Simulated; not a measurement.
# Ge2NH4Cl: results and run times by method

Ge2NH4Cl (SMILES [NH2+]1[GeH-][Cl+][GeH-]1) has 8 atoms, and is taken here as neutral and with spin multiplicity 1. A run at the r²SCAN-D4/def2-SVP level (116 basis functions) finished in 2.8 s, on 2 threads of an Arm Neoverse V2.

Neighbour distances: Ge–Cl 2.37 Å, Ge–N 2.09 to 2.10 Å, Ge–H 1.63 Å, N–H 1.01 to 1.02 Å. Single points, run with an electronic-structure code. Each one ran with 2 threads of an Arm Neoverse V2.
- r²SCAN-D4 (def2-SVP, 116 functions; no search from other starts): 2.8 s; energy −4670.62826 hartree, HOMO–LUMO gap 3.55 eV
- HF (STO-3G, 54 functions): 0.34 s; energy −4614.19148 hartree

No cost ratio is given, since the runs differ in settings.

The r²SCAN-D4/def2-SVP run was launched with `dft run input.yaml --threads 2 --pin off --max-ram 4350MiB --events-out events.jsonl --progress --plain --runs-dir runs`.

Times are wall-clock times, each measured once on a shared host, where other jobs can slow it. The program was a development build of December 2026, and later builds may differ in speed. Unless noted, its times include a search for a lower state from other starts. The results hold for the settings shown, and need not be converged.
